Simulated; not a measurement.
SiNH3O: results and run times by method

SiNH3O has 6 atoms, and is taken here as neutral and with spin multiplicity 1. A run at the CCSD(T)/def2-TZVP level (117 basis functions) took 8.1 s, on 1 thread of an Arm Neoverse V2. Every run below took under ten seconds.

Neighbour distances: Si–O 1.54 Å, Si–N 1.69 Å, Si–H 1.49 Å, N–H 1.01 to 1.02 Å. Single points, computed with an electronic-structure code. Settings: def2-TZVP (117 functions). Each run used 1 thread of an Arm Neoverse V2.

Method   Energy (hartree)  Correlation energy (hartree)  Wall time  Notes
BLYP     −421.36268        –                             1.4 s
PBE      −421.09146        –                             1.3 s
r²SCAN   −421.29131        –                             3.3 s
HF       −420.09921        –                             0.60 s
B3LYP    −421.40867        –                             1.7 s
PBE0-D4  −421.11693        –                             1.6 s
ωB97M-V  −421.32153        –                             6.3 s
B2PLYP   −421.17597        –                             2.8 s      7 frozen orbitals
MP2      −420.65990        −0.56069                      1.0 s      7 frozen orbitals
RPA@PBE  −420.94271        −0.88614                      3.9 s      7 frozen orbitals
CCSD(T)  −420.69604        −0.59683                      8.1 s      7 frozen orbitals

On like hardware and at like settings, ωB97M-V took about 4.8 times as long as PBE, B2PLYP about 2.1 times and MP2 about 0.79 times. A ratio under one can come from fewer iterations or a quieter host. No ratio to PBE is drawn for RPA@PBE or CCSD(T), since the runs differ in settings. MP2 gives 94 % of the correlation energy of CCSD(T).

The CCSD(T) run was launched with:
    dft run input.yaml --threads 1 --pin off --max-ram 3480MiB --events-out events.jsonl --progress --plain --runs-dir runs

Each time is the wall time of a single run on a host shared with other jobs, which makes it rough. The times of the program are those of a development build of December 2026. Unless noted, its times include a search for a lower state from other starts. The results hold for the settings shown, and need not be converged.
